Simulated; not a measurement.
# The cost of calculations on CH4FNS

CH4FNS (SMILES FC[NH2+][S-]) has 8 atoms, and is taken here as neutral and with spin multiplicity 1. A run at the r²SCAN-D4/def2-SVP level (80 basis functions) needed 1.2 s, on 2 threads of an Arm Neoverse V1. Every run below took under ten seconds.

Neighbour distances include: N–S 1.86 Å, C–F 1.37 Å, C–N 1.45 Å, N–H 1.02 Å. Single points, computed with an electronic-structure code. Hardware for each run: 2 threads of an Arm Neoverse V1.

| Method | Basis | Energy (hartree) | Wall time | Notes |
| --- | --- | --- | --- | --- |
| r²SCAN-D4 | def2-SVP (80 functions) | −592.84148 | 1.2 s | no search from other starts |
| HF | STO-3G (28 functions) | −584.57705 | 0.10 s |  |

No ratio is drawn from the two times, since the runs differ in settings.

The r²SCAN-D4/def2-SVP run was launched with `dft run input.yaml --threads 2 --pin off --max-ram 4350MiB --events-out events.jsonl --progress --plain --runs-dir runs`.

Times are wall-clock times, each measured once on a shared host, where other jobs can slow it. The program was a development build of December 2026, and later builds may differ in speed. Unless noted, its times include a search for a lower state from other starts. The results hold for the settings shown, and need not be converged.
